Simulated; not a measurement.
LaHg2 at 3 levels of theory: results, times and hardware

The system is a crystal of composition LaHg2. A relaxation at fixed volume at the r²SCAN-D3(BJ)-ATM level (3 atoms, 6×6×8 k mesh) needed 16 s, on 4 threads of an Arm Neoverse V1. Every run below took under a minute.

Starting cell: 3 atoms, space group P6/mmm, edges of 5.071, 5.071 and 3.492 Å, angles of 90°, 90° and 120°, 25.92 Å³ per atom. Relaxations at fixed volume, computed with an electronic-structure code. Settings: a 6×6×8 k mesh; no spin polarisation. Each run used 4 threads of an Arm Neoverse V1.

Method             Basis        Gap (eV)  Wall time
RPBE-D4            PAW, 420 eV  none      7.8 s
revPBE-D4          PAW, 420 eV  none      5.5 s
r²SCAN-D3(BJ)-ATM  PAW, 500 eV  none      16 s

No ratio to RPBE-D4 is drawn for r²SCAN-D3(BJ)-ATM, since the runs differ in settings.

The r²SCAN-D3(BJ)-ATM run was launched with:
    dft run input.yaml --threads 4 --pin off --max-ram 6144MiB --backend cpu --events-out ev --progress --plain --runs-dir out

Each time is the wall time of a single run on a host shared with other jobs, which makes it rough. The times of the program are those of a development build of December 2026. The results hold for the settings shown, and need not be converged.
